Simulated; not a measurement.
# C2H5MgSi at 2 levels of theory: results, times and hardware

C2H5MgSi (SMILES C=C[SiH+][MgH]) has 9 atoms, and is taken here with a charge of +1 and with spin multiplicity 1. A run at the r²SCAN-D4/def2-SVP level (89 basis functions) finished in 1.8 s, on 2 threads of an Arm Neoverse V2. Every run below took under ten seconds.

Neighbour distances include: Mg–Si 2.62 Å, Si–C 1.90 Å, C–C 1.33 Å, Si–H 1.49 Å. Single points, computed with an electronic-structure code. Each one ran with 2 threads of an Arm Neoverse V2.
- r²SCAN-D4 (def2-SVP, 89 functions; no search from other starts): 1.8 s; energy −568.12092 hartree
- HF (STO-3G, 33 functions): 0.10 s; energy −560.21997 hartree

No cost ratio is given, since the runs differ in settings.

The r²SCAN-D4/def2-SVP run was launched with `dft run input.yaml --threads 2 --pin off --max-ram 4350MiB --events-out events.jsonl --progress --plain --runs-dir runs`.

Each time is the wall time of a single run on a shared host, where other jobs can slow it. The program was a development build of December 2026, and later builds may differ in speed. Unless noted, its times include a search for a lower state from other starts. Results belong to these settings; their convergence is not shown here.
